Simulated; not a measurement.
# C2H6Ni: results and run times by method

C2H6Ni has 9 atoms, and is taken here as neutral and with spin multiplicity 3, which need not be its ground state. A run at the CCSD(T)/def2-TZVP level (143 basis functions) finished in 1.9 min, on 2 threads of an Intel Xeon Platinum 8488C (Sapphire Rapids), building on an earlier run. Every run below took under five minutes.

Neighbour distances: Ni–C 1.93 Å, C–H 1.09 to 1.10 Å. Single points, run with an electronic-structure code. Settings: def2-TZVP (143 functions); unrestricted; no search from other starts; started from an earlier run. Hardware for each run: 2 threads of an Intel Xeon Platinum 8488C (Sapphire Rapids).

| Method | Energy (hartree) | Correlation energy (hartree) | Dipole (D) | Wall time | Notes |
| --- | --- | --- | --- | --- | --- |
| LDA | −1584.70214 | – | – | 1.4 s |  |
| PBE-D4 | −1587.79016 | – | – | 2.7 s |  |
| B97M-V | −1587.81914 | – | – | 20 s |  |
| r²SCAN-D4 | −1588.07663 | – | 1.03 | 10 s | also forces |
| HF | −1586.06483 | – | – | 5.5 s |  |
| B3LYP-D4 | −1588.19699 | – | – | 8.0 s |  |
| HSE06-D4 | −1587.78492 | – | – | 8.5 s |  |
| PBE0-D4 | −1587.79492 | – | – | 9.0 s |  |
| PBE-QIDH | −1587.57870 | – | – | 8.0 s | 7 frozen orbitals |
| RPA@PBE | −1587.38257 | −1.46720 | – | 4.3 s | 7 frozen orbitals |
| CCSD(T) | −1587.00922 | −0.94438 | – | 1.9 min | 7 frozen orbitals |

No ratio to PBE-D4 is drawn for the higher levels, because of different settings or a start from an earlier run.

The CCSD(T) run was launched with `dft run in.yaml --threads 2 --pin off --events-out ev --progress --plain --max-ram 4352MiB`.

Times are wall-clock times, each measured once on a shared host, where other jobs can slow it. The times of the program are those of a development build of December 2026. The results hold for the settings shown, and need not be converged.
